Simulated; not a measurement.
# The cost of calculations on MgO3

The system is a crystal of composition MgO3. A run at the r²SCAN level (4 atoms, 12×12×6 k mesh) took 2.0 min, on 1 thread of an Arm Neoverse N1.

Cell: 4 atoms, space group P4/mmm, edges of 2.868, 2.868 and 7.022 Å, angles of 90°, 14.44 Å³ per atom. Single points with forces, stress and populations, computed with an electronic-structure code. Settings: a 12×12×6 k mesh; spin-polarised. Each one ran with 1 thread of an Arm Neoverse N1.
- PBE (plane waves to 420 eV with PAW; also bands on a path, DOS and Bader charges): 1.8 min; no gap, pressure 0.0 GPa, largest force 0.001 eV/Å, net moment 2.00 μB
- r²SCAN (plane waves to 500 eV with PAW): 2.0 min; gap 0.04 eV, pressure −3.3 GPa, largest force 0.984 eV/Å, net moment 2.00 μB

No ratio is drawn from the two times, since the runs differ in settings.

The r²SCAN run was launched with `dft run input.yaml --threads 1 --pin off --max-ram 2560MiB --backend cpu --events-out ev --progress --plain --runs-dir out`.

Times are wall-clock times, each measured once on a host shared with other jobs, which makes it rough. The program was a development build of December 2026, and later builds may differ in speed. With spin, its times can include a search for a lower state. Gaps are read on the k mesh, which can miss the band edges. Some runs may not have reached the lowest state. Results belong to these settings; their convergence is not shown here.
